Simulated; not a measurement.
# SrGa2Te4 at 2 levels of theory: results, times and hardware

The system is a periodic cell of composition SrGa2Te4. A relaxation of cell and atoms at the r²SCAN+rVV10 level (7 atoms, 6×4×4 k mesh) needed 3.7 min, on 4 threads of an Intel Xeon Platinum 8259CL (Cascade Lake).

Starting cell: 7 atoms, space group P-1, edges of 4.154, 6.842 and 8.104 Å, angles of 106.6°, 92.2° and 87.6°, 31.49 Å³ per atom. Relaxation of cell and atoms, computed with an electronic-structure code. Settings: plane waves to 500 eV with PAW; a 6×4×4 k mesh; no spin polarisation. r²SCAN+rVV10 took 3.7 min on 4 threads of an Intel Xeon Platinum 8259CL (Cascade Lake). Result: relaxed volume 31.98 Å³/atom, gap 0.02 eV.

Starting cell: 7 atoms, space group P-1, edges of 4.199, 7.176 and 8.164 Å, angles of 106.9°, 91.1° and 93.4°, 33.54 Å³ per atom. Relaxation of cell and atoms, run with an electronic-structure code. Settings: plane waves to 420 eV with PAW; a 6×4×4 k mesh; no spin polarisation. PBEsol took 3.7 min on 4 threads of an Intel Xeon Platinum 8259CL (Cascade Lake). Result: relaxed volume 31.49 Å³/atom, no gap.

The r²SCAN+rVV10 run was launched with `dft run input.yaml --threads 4 --pin off --max-ram 4608MiB --backend cpu --events-out ev --progress --plain --runs-dir out`.

Each time is the wall time of a single run on a shared host, where other jobs can slow it. The program was a development build of December 2026, and later builds may differ in speed. Gaps are read on the k mesh, which can miss the band edges. Results belong to these settings; their convergence is not shown here.
